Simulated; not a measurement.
# How long does PBE0 take for C16H33Cl3Si?

C16H33Cl3Si (SMILES CCCCCCCCCCCCCCCC[Si](Cl)(Cl)Cl) has 53 atoms, and is taken here as neutral and with spin multiplicity 3, which need not be its ground state. A run at the PBE0-D4/def2-TZVP level (842 basis functions) took 26 s, on one NVIDIA H100 GPU and 2 threads of an AMD EPYC 7R13 (Zen 3).

Neighbour distances: Si–Cl 2.07 Å, Si–C 1.87 Å, C–C 1.53 to 1.54 Å, C–H 1.11 Å. Single points, run with an electronic-structure code. Settings: def2-TZVP (842 functions); unrestricted; no search from other starts; density fitting. Each one ran with one NVIDIA H100 GPU and 2 threads of an AMD EPYC 7R13 (Zen 3).

| Method | Energy (hartree) | Wall time | Notes |
| --- | --- | --- | --- |
| PBE-D4 | −2298.33791 | 12 s | started from an earlier run |
| PBE0-D4 | −2298.56663 | 26 s |  |

No ratio is drawn from the two times, since the runs differ in settings.

The PBE0-D4 run was launched with `dft run in.yaml --threads 2 --pin off --events-out ev --progress --plain --max-ram 22528MiB --backend cuda --devices 0, --max-vram 18GiB`.

Each time is the wall time of a single run on a host shared with other jobs, which makes it rough. Other jobs may have used the GPU too. The program was a development build of December 2026, and later builds may differ in speed. The results hold for the settings shown, and need not be converged.
